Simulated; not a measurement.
How long does HSE06 take for TaB31P32?

The system is a supercell of composition TaB31P32 with a charge of −1 per cell. A run at the HSE06 level (64 atoms, 1×1×1 shifted k mesh) took 4.1 min, on 7 threads of an Arm Neoverse V2. Every run below took under five minutes.

Cell: 64 atoms, edges of 9.040 Å, angles of 90°, 11.54 Å³ per atom. Single point with forces, populations and analysis of states, computed with an electronic-structure code. Settings: plane waves to 420 eV with PAW; a 1×1×1 shifted k mesh; spin-polarised; symmetry off. HSE06 took 4.1 min on 7 threads of an Arm Neoverse V2. Result: largest force 0.145 eV/Å.

At one k point in this cell, the results of HSE06 may be off.

Starting cell: 64 atoms, edges of 9.040 Å, angles of 90°, 11.54 Å³ per atom. Its atoms' positions may differ from those above. Relaxation of the atoms, computed with an electronic-structure code. Further output: populations. Settings: plane waves to 420 eV with PAW; a 1×1×1 shifted k mesh; spin-polarised; symmetry off. PBEsol took 54 s on 7 threads of an Arm Neoverse V2. Result: gap 0.12 eV, net moment 1.00 μB.

The HSE06 run was launched with:
    dft run in.yaml --threads 7 --pin off --max-ram 13300MiB --runs-dir r --events-out ev --progress --plain

Times are wall-clock times, each measured once on a shared host, where other jobs can slow it. The times of the program are those of a development build of December 2026. With spin, its times can include a search for a lower state. Gaps lie between the cell's highest filled and lowest empty level on the k mesh. Results belong to these settings; their convergence is not shown here.
